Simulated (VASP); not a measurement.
# Ti2Cl: results and run times by method

The system is a crystal of composition Ti2Cl. A run at the r²SCAN level (6 atoms, 12×12×4 k mesh) took 21 min in VASP, with 1 MPI rank on a virtual AMD Turin.

Cell: 6 atoms, space group P6_3/mmc, edges of 3.153, 3.153 and 11.617 Å, angles of 90°, 90° and 120°, 16.66 Å³ per atom. Single points with forces and stress, computed with VASP 6.6.1. Settings: a 12×12×4 k mesh; no spin polarisation.

| Method | Basis | Gap (eV) | Pressure (GPa) | Largest force (eV/Å) | Wall time | Hardware | Notes |
| --- | --- | --- | --- | --- | --- | --- | --- |
| PBE | PAW (Cl, Ti_sv), 520 eV | none | 0.0 | 0.038 | 5.5 min | 1 MPI rank, Intel Xeon Platinum 8259CL (Cascade Lake) |  |
| r²SCAN | PAW (Cl, Ti_sv), 550 eV | none | −0.9 | 0.072 | 21 min | 1 MPI rank, virtual AMD Turin | also fields on a grid |

No ratio is drawn from the two times, since the runs differ in hardware and settings. The time of r²SCAN includes a first step with PBE, which took 3.8 min. A busy host probably lengthened the run of r²SCAN.

Each step of the r²SCAN run was launched with `mpirun -np 1 vasp_std > vasp.out`.

Each time is the wall time of a single run on a host shared with other jobs, which makes it rough. The results hold for the settings shown, and need not be converged.
